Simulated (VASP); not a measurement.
# What PBE and r²SCAN cost for YMo

The system is a crystal of composition YMo. A run at the r²SCAN level (2 atoms, 9×9×9 k mesh) finished in 2.8 min in VASP, with 1 MPI rank on an AMD EPYC (Zen 3). Every run below took under five minutes.

Starting cell: 2 atoms, space group Pm-3m, edges of 3.491 Å, angles of 90°, 21.28 Å³ per atom. Relaxation of cell and atoms, computed with VASP 6.6.1. Settings: plane waves to 600 eV with PAW (Mo_sv, Y_sv); a 16×16×16 k mesh; no spin polarisation. PBE took 3.2 min with 1 MPI rank on an Intel Xeon. Result: relaxed volume 21.52 Å³/atom, no gap.

Another cell: 2 atoms, space group Pm-3m, edges of 3.560 Å, angles of 90°, 22.56 Å³ per atom. Single point with fields on a grid, computed with VASP 6.6.1. Settings: plane waves to 550 eV with PAW (Mo_sv, Y_sv); a 9×9×9 k mesh; no spin polarisation. r²SCAN took 2.8 min with 1 MPI rank on an AMD EPYC (Zen 3). Result: no gap, pressure −4.3 GPa.

The time of r²SCAN includes a first step with PBE, which took 36 s.

Each step of the r²SCAN run was launched with `mpirun -np 1 vasp_std > vasp.out`.

Each time is the wall time of a single run on a shared host, where other jobs can slow it. The results hold for the settings shown, and need not be converged.
